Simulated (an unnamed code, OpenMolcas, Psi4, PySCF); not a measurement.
# What PBE and CCSD(T) cost for NHO3

NHO3 has 5 atoms, and is taken here with a charge of +1 and with spin multiplicity 2. A run at the CCSD(T)/def2-SVPD level (97 basis functions) took 62 s in the unnamed code, on 1 thread of an AMD EPYC 9B45 (Zen 5).

Neighbour distances: N–O 1.19 to 1.39 Å, O–H 0.97 Å. Single points, computed with the unnamed code. Settings: def2-SVPD (97 functions); unrestricted. Each one ran with 1 thread of an AMD EPYC 9B45 (Zen 5).

| Method | Energy (hartree) | Correlation energy (hartree) | Wall time | Notes |
| --- | --- | --- | --- | --- |
| PBE | −280.00038 | – | 3.9 s |  |
| revPBE | −280.20369 | – | 4.2 s |  |
| r²SCAN | −280.11909 | – | 8.1 s |  |
| HF | −278.84840 | – | 7.5 s |  |
| B3LYP | −280.23659 | – | 6.6 s |  |
| HSE06 | −279.93889 | – | 7.5 s |  |
| ωB97M-V | −280.15330 | – | 34 s |  |
| PBE-QIDH | −279.81000 | – | 13 s | 4 frozen orbitals |
| MP2 | −279.49970 | −0.65130 | 7.5 s | 4 frozen orbitals |
| RPA@PBE | −279.86514 | −1.14901 | 9.3 s | 4 frozen orbitals |
| CCSD(T) | −279.57200 | −0.72360 | 62 s | 4 frozen orbitals |

No ratio to PBE is drawn for the higher levels, because of different settings or searches for a lower state. ⟨S²⟩ of the unrestricted determinant reaches 1.09, against 0.75 for a pure spin state. MP2 gives 90 % of the correlation energy of CCSD(T).

The geometry is the same as above. Single points, run with Psi4 1.11. Settings: def2-SVPD (97 functions); unrestricted.

| Method | Energy (hartree) | Correlation energy (hartree) | Notes |
| --- | --- | --- | --- |
| PBE | −280.00038 | – | also forces |
| M06-L | −280.21843 | – | also forces |
| HF | −278.78382 | – | also forces |
| HSE06 | −279.97491 | – | also forces |
| B2PLYP | −280.01373 | – | 4 frozen orbitals; density fitting for correlation |
| MP2 | −279.55208 | −0.76826 | 4 frozen orbitals |
| MP3 | −279.52755 | −0.74374 | 4 frozen orbitals |
| CCSD | −279.54800 | −0.76418 | 4 frozen orbitals |

MP2 gives 101 % of the correlation energy of CCSD.

The geometry is the same as above. Single points, computed with PySCF 2.14.0. Settings: def2-SVPD (97 functions); unrestricted.

| Method | Energy (hartree) | Correlation energy (hartree) | Notes |
| --- | --- | --- | --- |
| PBE | −280.00038 | – |  |
| r²SCAN | −280.11909 | – |  |
| B3LYP | −280.23659 | – |  |
| B2PLYP | −280.01369 | – | 4 frozen orbitals |
| CCSD(T) | −279.58365 | −0.76291 | 4 frozen orbitals |

The T1 diagnostic reaches 0.051, so coupled cluster is less dependable here than usual.

The geometry is the same as above. Single points, computed with OpenMolcas 26.06. Settings: def2-SVPD (97 functions); unrestricted. Each run used 1 thread of an Intel Xeon 6975P-C (Granite Rapids).

| Method | Energy (hartree) |
| --- | --- |
| PBE | −280.00038 |
| r²SCAN | −280.11908 |
| HF | −278.82704 |
| B3LYP | −280.23659 |

⟨S²⟩ of the unrestricted determinant reaches 1.10, against 0.75 for a pure spin state.

The CCSD(T) (unnamed code) run was launched with `dft run run.yaml --threads 1 --pin off --max-ram 3480MiB --events-out events.jsonl --progress --plain --runs-dir runs`.

Times are wall-clock times, each measured once on a host shared with other jobs, which makes it rough. The times of the unnamed code are those of a development build of December 2026. Unless noted, its times include a search for a lower state from other starts. Results belong to these settings; their convergence is not shown here.
